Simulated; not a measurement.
What PBE and CCSD(T) cost for NiH2O

NiH2O has 4 atoms, and is taken here as neutral and with spin multiplicity 1. A run at the CCSD(T)/def2-QZVPP level (217 basis functions) finished in 34 s, on one NVIDIA H100 GPU and 1 thread of an AMD EPYC 7R13 (Zen 3).

Neighbour distances: Ni–O 2.15 Å, O–H 0.96 Å. Single points, computed with an electronic-structure code.

Method   Basis                       Energy (hartree)  Correlation energy (hartree)  Wall time  Hardware                                           Notes
PBE      def2-TZVP (88 functions)    −1584.42944       –                             26 s       1 thread, AMD EPYC 7R13 (Zen 3)                    unrestricted
r²SCAN   def2-TZVP (88 functions)    −1584.68749       –                             41 s       1 thread, AMD EPYC 7R13 (Zen 3)                    unrestricted
HF       def2-TZVP (88 functions)    −1582.85543       –                             12 s       1 × NVIDIA H100 + 1 thread, AMD EPYC 7R13 (Zen 3)  unrestricted
B3LYP    def2-TZVP (88 functions)    −1584.79953       –                             11 s       1 thread, AMD EPYC 7R13 (Zen 3)                    unrestricted
PBE0     def2-TZVP (88 functions)    −1584.42599       –                             11 s       1 thread, AMD EPYC 7R13 (Zen 3)                    unrestricted
ωB97M-V  def2-TZVP (88 functions)    −1584.63057       –                             50 s       1 thread, AMD EPYC 7R13 (Zen 3)                    unrestricted
B2PLYP   def2-TZVP (88 functions)    −1584.39396       –                             18 s       1 thread, AMD EPYC 7R13 (Zen 3)                    10 frozen orbitals; unrestricted
CCSD(T)  def2-TZVPP (123 functions)  −1583.41141       −0.63155                      2.4 min    1 × NVIDIA H100 + 1 thread, AMD EPYC 7R13 (Zen 3)  10 frozen orbitals
CCSD(T)  def2-QZVPP (217 functions)  −1583.49093       −0.67402                      34 s       1 × NVIDIA H100 + 1 thread, AMD EPYC 7R13 (Zen 3)  10 frozen orbitals

No ratio to PBE/def2-TZVP is drawn for the higher levels, because of different hardware or settings or searches for a lower state. ⟨S²⟩ of the unrestricted determinant reaches 1.00, against 0.00 for a pure spin state. The T1 diagnostic reaches 0.094, so coupled cluster is less dependable here than usual.

The CCSD(T)/def2-QZVPP run was launched with:
    dft run in.yaml --threads 1 --pin off --events-out ev --progress --plain --max-ram 24576MiB --backend cuda --devices 0, --max-vram 18GiB

Times are wall-clock times, each measured once on a host shared with other jobs, which makes it rough. Other jobs may have used the GPU too. The times of the program are those of a development build of December 2026. Unless noted, its times include a search for a lower state from other starts. The results hold for the settings shown, and need not be converged.
